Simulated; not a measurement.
VH12SO5 at 8 levels of theory: results, times and hardware

VH12SO5 has 19 atoms, and is taken here with a charge of +2 and with spin multiplicity 4, which need not be its ground state. A run at the RPA@PBE/def2-TZVP level (309 basis functions) finished in 44 s, on 4 threads of an Arm Neoverse N1, building on an earlier run. Every run below took under a minute.

Neighbour distances: V–S 2.58 Å, V–O 2.13 Å, S–H 1.36 Å, O–H 0.97 Å. Single points, run with an electronic-structure code. Settings: unrestricted; no search from other starts; started from an earlier run. Each run used 4 threads of an Arm Neoverse N1.

Method     Basis                      Energy (hartree)  Correlation energy (hartree)  Wall time  Notes
LDA        def2-TZVP (309 functions)  −1719.00861       –                             7.5 s
PBE-D4     def2-TZVP (309 functions)  −1724.50077       –                             18 s
r²SCAN-D4  def2-TZVP (309 functions)  −1725.08012       –                             37 s       also forces
HF         6-31G (109 functions)      −1721.16373       –                             4.1 s
B3LYP-D4   6-31G (109 functions)      −1724.93859       –                             9.0 s
PBE0-D4    def2-TZVP (309 functions)  −1724.57286       –                             40 s
MP2        def2-TZVP (309 functions)  −1723.34140       −1.73193                      39 s       15 frozen orbitals
RPA@PBE    def2-TZVP (309 functions)  −1724.22835       −2.74196                      44 s       15 frozen orbitals

No ratio to PBE-D4/def2-TZVP is drawn for the higher levels, because of different settings or a start from an earlier run.

The RPA@PBE/def2-TZVP run was launched with:
    dft run in.yaml --threads 4 --pin off --events-out ev --progress --plain --max-ram 9574MiB

Times are wall-clock times, each measured once on a shared host, where other jobs can slow it. The program was a development build of December 2026, and later builds may differ in speed. The results hold for the settings shown, and need not be converged.
